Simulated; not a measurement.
# What PBE and RPA@PBE cost for AsHF2

AsHF2 has 4 atoms, and is taken here with a charge of +1 and with spin multiplicity 4, which need not be its ground state. A run at the RPA@PBE/cc-pVDZ level (60 basis functions) needed 11 s, on 1 thread of an AMD EPYC 7R13 (Zen 3).

Neighbour distances: As–F 1.79 Å, As–H 1.51 Å. Single points, computed with an electronic-structure code. Settings: cc-pVDZ (60 functions); unrestricted. Hardware for each run: 1 thread of an AMD EPYC 7R13 (Zen 3).

| Method | Energy (hartree) | Correlation energy (hartree) | Wall time | Notes |
| --- | --- | --- | --- | --- |
| PBE | −2435.07024 | – | 8.5 s |  |
| r²SCAN | −2435.49413 | – | 25 s | also forces |
| HF | −2433.10481 | – | 6.0 s |  |
| B3LYP | −2435.61044 | – | 3.0 s |  |
| CAM-B3LYP | −2435.63385 | – | 4.0 s |  |
| PBE0 | −2435.10915 | – | 3.4 s | also forces |
| B2PLYP | −2434.99444 | – | 13 s | 16 frozen orbitals |
| RPA@PBE | −2433.78260 | −0.78139 | 11 s | 16 frozen orbitals |

No ratio to PBE is drawn for the higher levels, because of different settings or searches for a lower state.

The RPA@PBE run was launched with `dft run in.yaml --threads 1 --pin off --events-out ev --progress --plain --max-ram 4096MiB --backend cpu`.

Each time is the wall time of a single run on a shared host, where other jobs can slow it. The times of the program are those of a development build of December 2026. Unless noted, its times include a search for a lower state from other starts. Results belong to these settings; their convergence is not shown here.
